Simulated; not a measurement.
# Be2Ta3 at 2 levels of theory: results, times and hardware

The system is a crystal of composition Be2Ta3. A relaxation of cell and atoms at the r²SCAN level (10 atoms, 6×6×12 k mesh) needed 79 s, on 4 threads of an Arm Neoverse V1.

Starting cell: 10 atoms, space group P4/mbm, edges of 6.511, 6.511 and 3.329 Å, angles of 90°, 14.11 Å³ per atom. Relaxations of cell and atoms, computed with an electronic-structure code. Settings: a 6×6×12 k mesh; no spin polarisation.

| Method | Basis | Relaxed volume (Å³/atom) | Gap (eV) | Wall time | Hardware |
| --- | --- | --- | --- | --- | --- |
| PBE | PAW, 420 eV | 14.20 | none | 67 s | 1 thread, AMD EPYC 9R45 (Zen 5) |
| r²SCAN | PAW, 500 eV | 14.08 | none | 79 s | 4 threads, Arm Neoverse V1 |

No ratio is drawn from the two times, since the runs differ in hardware and settings.

The r²SCAN run was launched with `dft run input.yaml --threads 4 --pin off --max-ram 8192MiB --backend cpu --events-out ev --progress --plain --runs-dir out`.

Each time is the wall time of a single run on a shared host, where other jobs can slow it. The times of the program are those of a development build of December 2026. Results belong to these settings; their convergence is not shown here.
